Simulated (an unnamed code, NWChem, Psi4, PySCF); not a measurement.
# The cost of calculations on SiHBr

SiHBr (SMILES [SiH]Br) has 3 atoms, and is taken here as neutral and with spin multiplicity 1. A run at the CCSD(T)/aug-cc-pVTZ level (132 basis functions) needed 39 s in the unnamed code, on 2 threads of an Intel Xeon at 2.5 GHz (Skylake/Cascade Lake).

Neighbour distances: Si–Br 2.24 Å, Si–H 1.53 Å. Single points, computed with the unnamed code.

| Method | Basis | Energy (hartree) | Correlation energy (hartree) | Wall time | Hardware | Notes |
| --- | --- | --- | --- | --- | --- | --- |
| PBE | STO-3G (28 functions) | −2832.10342 | – | 1.2 s | 1 thread, Arm Neoverse V1 |  |
| SVWN5 | STO-3G (28 functions) | −2827.74831 | – | 0.72 s | 1 thread, Arm Neoverse V1 |  |
| r²SCAN | STO-3G (28 functions) | −2832.77210 | – | 2.8 s | 1 thread, Arm Neoverse V1 |  |
| HF | STO-3G (28 functions) | −2830.83147 | – | 0.20 s | 1 thread, Arm Neoverse V1 |  |
| B3LYP | STO-3G (28 functions) | −2832.69773 | – | 1.2 s | 1 thread, Arm Neoverse V1 |  |
| HSE06 | STO-3G (28 functions) | −2832.36368 | – | 1.4 s | 1 thread, Arm Neoverse V1 |  |
| ωB97M-V | STO-3G (28 functions) | −2832.83270 | – | 16 s | 1 thread, Arm Neoverse V1 |  |
| B2PLYP | STO-3G (28 functions) | −2832.24142 | – | 1.5 s | 1 thread, Arm Neoverse V1 | 14 frozen orbitals |
| MP2 | STO-3G (28 functions) | −2830.86760 | −0.03613 | 0.22 s | 1 thread, Arm Neoverse V1 | 14 frozen orbitals |
| RPA@PBE | STO-3G (28 functions) | −2830.91811 | −0.10527 | 1.6 s | 1 thread, Arm Neoverse V1 | 14 frozen orbitals |
| CCSD(T) | STO-3G (28 functions) | −2830.88551 | −0.05404 | 0.32 s | 1 thread, Arm Neoverse V1 | 14 frozen orbitals |
| CCSD(T) | aug-cc-pVTZ (132 functions) | −2862.35879 | −0.37529 | 39 s | 2 threads, Intel Xeon at 2.5 GHz (Skylake/Cascade Lake) | 14 frozen orbitals |
| CCSDT | STO-3G (28 functions) | −2830.88580 | −0.05433 | 0.60 s | 1 thread, Arm Neoverse V1 | 14 frozen orbitals |
| CCSDT(Q) | STO-3G (28 functions) | −2830.88587 | −0.05440 | 0.84 s | 1 thread, Arm Neoverse V1 | 14 frozen orbitals |
| CCSDTQ | STO-3G (28 functions) | −2830.88586 | −0.05439 | 24 s | 1 thread, Arm Neoverse V1 | 14 frozen orbitals |
| full CI | STO-3G (28 functions) | −2830.88586 | – | 0.58 s | 1 thread, Arm Neoverse V1 | 14 frozen orbitals |

On like hardware and at like settings, ωB97M-V/STO-3G took about 13 times as long as PBE/STO-3G, B2PLYP/STO-3G about 1.2 times and RPA@PBE/STO-3G about 1.4 times. No ratio to PBE/STO-3G is drawn for some of the others, because of different hardware or settings or a very short run. CCSDTQ/STO-3G lies 0.35 millihartree below CCSD(T)/STO-3G.

The geometry is the same as above. Single points, computed with PySCF 2.14.0. Settings: STO-3G (28 functions).

| Method | Energy (hartree) | Correlation energy (hartree) | HOMO–LUMO gap (eV) | Dipole (D) | Hardware | Notes |
| --- | --- | --- | --- | --- | --- | --- |
| PBE | −2832.10342 | – | 2.43 | 1.37 | 1 thread, Arm Neoverse V1 |  |
| r²SCAN | −2832.77204 | – | 2.81 | 1.57 | 1 thread, Arm Neoverse V1 |  |
| HF | −2830.83147 | – | 11.58 | 2.52 | 1 thread, Intel Xeon at 2.7 GHz | also forces |
| PBE0 | −2832.36937 | – | 4.63 | 1.74 | 1 thread, Arm Neoverse V1 |  |
| B2PLYP | −2832.24142 | – | – | – | 1 thread, Arm Neoverse V1 | 14 frozen orbitals |
| MP2 | −2830.86760 | −0.03613 | – | – | 1 thread, Arm Neoverse V1 | 14 frozen orbitals |
| CISD | −2830.88297 | −0.05150 | – | – | 1 thread, Arm Neoverse V1 | 14 frozen orbitals |
| CCSD(T) | −2830.88551 | −0.05404 | – | – | 1 thread, Arm Neoverse V1 | 14 frozen orbitals |
| CCSDT(Q) | −2830.88587 | −0.05440 | – | – | 1 thread, Arm Neoverse V1 | 14 frozen orbitals |

CCSDT(Q) lies 0.36 millihartree below CCSD(T).

The geometry is the same as above. Single points, run with Psi4 1.11.

| Method | Basis | Energy (hartree) | Correlation energy (hartree) | HOMO–LUMO gap (eV) | Dipole (D) | Hardware | Notes |
| --- | --- | --- | --- | --- | --- | --- | --- |
| PBE | 6-311G** (76 functions) | −2863.66884 | – | 1.95 | 1.00 | 1 thread, Intel Xeon Platinum 8488C (Sapphire Rapids) | also forces |
| HF | def2-TZVP (91 functions) | −2861.93172 | – | 9.49 | 1.39 | 1 thread, Intel Xeon Platinum 8488C (Sapphire Rapids) | also forces |
| HSE06 | def2-TZVP (91 functions) | −2863.81921 | – | 3.12 | 1.02 | 1 thread, Intel Xeon Platinum 8259CL (Cascade Lake) | also forces |
| DSD-PBEP86 | def2-TZVP (91 functions) | −2863.11178 | – | – | – | 1 thread, Intel Xeon Platinum 8259CL (Cascade Lake) | 14 frozen orbitals; density fitting for correlation |
| MP2 | def2-TZVP (91 functions) | −2862.30213 | −0.37041 | – | – | 1 thread, Intel Xeon Platinum 8488C (Sapphire Rapids) | 14 frozen orbitals |
| MP3 | def2-TZVP (91 functions) | −2862.32036 | −0.38864 | – | – | 1 thread, Intel Xeon 6975P-C (Granite Rapids) | 14 frozen orbitals |
| CCSD | def2-TZVP (91 functions) | −2862.32593 | −0.39422 | – | – | 1 thread, Intel Xeon Platinum 8488C (Sapphire Rapids) | 14 frozen orbitals |

MP2/def2-TZVP gives 94 % of the correlation energy of CCSD/def2-TZVP.

The geometry is the same as above. Single points, computed with NWChem 7.3.0.

| Method | Basis | Energy (hartree) | HOMO–LUMO gap (eV) | Dipole (D) | Hardware | Notes |
| --- | --- | --- | --- | --- | --- | --- |
| PBE | 6-311G** (76 functions) | −2863.66884 | 1.95 | 1.00 | 1 thread, AMD EPYC 9R45 (Zen 5) | also forces |
| r²SCAN | 3-21G (37 functions) | −2850.13980 | – | 1.02 | 1 thread, Intel Xeon 6975P-C (Granite Rapids) |  |
| PBE0 | def2-TZVP (91 functions) | −2863.82158 | 3.89 | 1.02 | 1 thread, AMD EPYC 9R45 (Zen 5) | also forces |

No ratio to PBE/6-311G** is drawn for r²SCAN/3-21G or PBE0/def2-TZVP, since the runs differ in hardware or settings.

The CCSD(T)/aug-cc-pVTZ run was launched with `dft run input.yaml --threads 2 --pin off --max-ram 5400MiB --backend cpu --events-out ev --progress --plain --runs-dir out`.

Each time is the wall time of a single run on a host shared with other jobs, which makes it rough. The times of the unnamed code are those of a development build of December 2026. Unless noted, its times include a search for a lower state from other starts. Results belong to these settings; their convergence is not shown here.
